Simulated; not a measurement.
Zr15VO32: results and run times by method

The system is a supercell of composition Zr15VO32 with a charge of +1 per cell. A run at the r²SCAN level (48 atoms, 3×3×3 k mesh) finished in 97 s, on 4 threads of an Intel Xeon 6975P-C (Granite Rapids). Every run below took under five minutes.

Starting cell: 48 atoms, edges of 8.979 Å, angles of 107.3°, 110.3° and 110.8°, 11.60 Å³ per atom. Relaxation of the atoms, computed with an electronic-structure code. Further output: populations. Settings: plane waves to 420 eV with PAW; a 2×2×2 shifted k mesh; spin-polarised. PBE took 2.7 min on 4 threads of an AMD EPYC 9R45 (Zen 5). Result: gap 2.13 eV.

Another structure of this composition: 48 atoms, edges of 9.520, 8.554 and 9.520 Å, angles of 110.8°, 113.8° and 108.1°, 11.73 Å³ per atom. Single point with forces, stress, populations and field gradients, run with an electronic-structure code. Settings: plane waves to 500 eV with PAW; a 3×3×3 k mesh; no spin polarisation. r²SCAN took 97 s on 4 threads of an Intel Xeon 6975P-C (Granite Rapids). Result: gap 2.09 eV, largest force 0.311 eV/Å.

The r²SCAN run was launched with:
    dft run input.yaml --threads 4 --pin off --max-ram 8192MiB --backend cpu --events-out ev --progress --plain --runs-dir out

Times are wall-clock times, each measured once on a shared host, where other jobs can slow it. The program was a development build of December 2026, and later builds may differ in speed. With spin, its times can include a search for a lower state. Gaps lie between the cell's highest filled and lowest empty level on the k mesh. Some runs may not have reached the lowest state. The results hold for the settings shown, and need not be converged.
